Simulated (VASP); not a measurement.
# BSi: results and run times by method

The system is a crystal of composition BSi. A run at the r²SCAN level (4 atoms, 12×12×6 k mesh) finished in 52 s in VASP, with 2 MPI ranks on an Intel Xeon Platinum 8559C (Emerald Rapids). Every run below took under a minute.

Cell: 4 atoms, space group P-6m2, edges of 3.198, 3.198 and 5.853 Å, angles of 90°, 90° and 120°, 12.96 Å³ per atom. Single points with forces and stress, run with VASP 6.6.1. Settings: plane waves to 520 eV with PAW (B, Si); a 12×12×6 k mesh; no spin polarisation.

| Method | Gap (eV) | Pressure (GPa) | Largest force (eV/Å) | Wall time | Hardware | Notes |
| --- | --- | --- | --- | --- | --- | --- |
| PBE | none | 0.0 | 0.004 | 41 s | 1 MPI rank, Intel Xeon 6975P-C (Granite Rapids) | also bands on a path |
| PBEsol | none | −2.0 | 0.027 | 18 s | 1 MPI rank, Intel Xeon 6975P-C (Granite Rapids) |  |
| r²SCAN | none | −0.8 | 0.045 | 52 s | 2 MPI ranks, Intel Xeon Platinum 8559C (Emerald Rapids) |  |

No ratio to PBE is drawn for r²SCAN, since the runs differ in hardware and settings.

The r²SCAN run was launched with `mpirun -np 2 vasp_std > vasp.out`.

Each time is the wall time of a single run on a host shared with other jobs, which makes it rough. Results belong to these settings; their convergence is not shown here.
